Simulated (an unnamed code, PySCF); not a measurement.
# Timings for C5H7BO: CCSD(T) and more

C5H7BO (SMILES Bc1cc(C)co1) has 14 atoms, and is taken here as neutral and with spin multiplicity 1. A run at the CCSD(T)/def2-SVP level (133 basis functions) took 38 s in the unnamed code, on 2 threads of an Arm Neoverse V1.

Neighbour distances include: C–O 1.33 to 1.37 Å, C–C 1.37 to 1.49 Å, B–C 1.52 Å, C–H 1.07 to 1.09 Å. NMR calculations with field gradients, run with PySCF 2.14.0 (with in-house routines). Settings: density fitting. Each one ran with 1 thread of an Arm Neoverse V2.
- HCTH407 (pcSseg-1, 154 functions; also a triplet excitation): mean C shielding 64.5 ppm, mean H shielding 26.73 ppm, HOMO–LUMO gap 3.46 eV
- PBE0 (pcSseg-1, 154 functions): mean C shielding 62.8 ppm, mean H shielding 26.64 ppm, HOMO–LUMO gap 5.19 eV
- ωB97X (MINI, 42 functions): mean C shielding 122.2 ppm, mean H shielding 25.17 ppm, HOMO–LUMO gap 9.67 eV

No ratio to HCTH407/pcSseg-1 is drawn for PBE0/pcSseg-1 or ωB97X/MINI, since the runs differ in settings.

Another geometry was used too. Neighbour distances include: C–O 1.34 to 1.39 Å, C–C 1.38 to 1.50 Å, B–C 1.51 Å, C–H 1.09 to 1.10 Å. Single points, computed with the unnamed code. Hardware for each run: 2 threads of an Arm Neoverse V1.
- MP2 (def2-TZVPP, 315 functions; 7 frozen orbitals): 14 s; energy −294.17467 hartree, correlation energy −1.13702 hartree
- CCSD(T) (def2-SVP, 133 functions; 7 frozen orbitals): 38 s; energy −293.72667 hartree, correlation energy −1.01668 hartree

No ratio is drawn from the two times, since the runs differ in settings.

Neighbour distances include: C–O 1.33 to 1.37 Å, C–C 1.37 to 1.49 Å, B–C 1.52 Å, C–H 1.07 to 1.09 Å. Single point, computed with the unnamed code. Settings: def2-SVP (133 functions); no search from other starts. r²SCAN-D4 took 2.8 s on 2 threads of an Arm Neoverse V1. Result: energy −294.39680 hartree, HOMO–LUMO gap 3.77 eV.

The CCSD(T)/def2-SVP run was launched with `dft run input.yaml --threads 2 --pin off --max-ram 5220MiB --events-out events.jsonl --progress --plain --runs-dir runs`.

Times are wall-clock times, each measured once on a shared host, where other jobs can slow it. The unnamed code was a development build of December 2026, and later builds may differ in speed. Unless noted, its times include a search for a lower state from other starts. The results hold for the settings shown, and need not be converged.
